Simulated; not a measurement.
# What B3LYP and PBE0-DH cost for SbH2SeF

SbH2SeF has 5 atoms, and is taken here with a charge of +1 and with spin multiplicity 2. A run at the PBE0-DH/def2-TZVP level (141 basis functions) finished in 28 s, on 2 threads of an AMD EPYC 7B13 (Zen 3).

Neighbour distances: Sb–Se 2.54 Å, Sb–F 1.92 Å, Sb–H 1.71 Å, Se–H 1.47 Å. Single points, computed with an electronic-structure code. Settings: unrestricted; core potential. Each one ran with 2 threads of an AMD EPYC 7B13 (Zen 3).
- B3LYP (def2-SVPD, 112 functions; scalar-relativistic; also forces): 48 s; energy −2764.30804 hartree
- B97 (def2-mTZVP, 97 functions): 15 s; energy −2742.45798 hartree
- PBE0-DH (def2-TZVP, 141 functions; 14 frozen orbitals; also forces): 28 s; energy −2742.05549 hartree

No ratio to B3LYP/def2-SVPD is drawn for PBE0-DH/def2-TZVP, since the runs differ in settings.

The PBE0-DH/def2-TZVP run was launched with `dft run in.yaml --threads 2 --pin off --events-out ev --progress --plain --max-ram 4352MiB`.

Times are wall-clock times, each measured once on a shared host, where other jobs can slow it. The program was a development build of December 2026, and later builds may differ in speed. Unless noted, its times include a search for a lower state from other starts. Results belong to these settings; their convergence is not shown here.
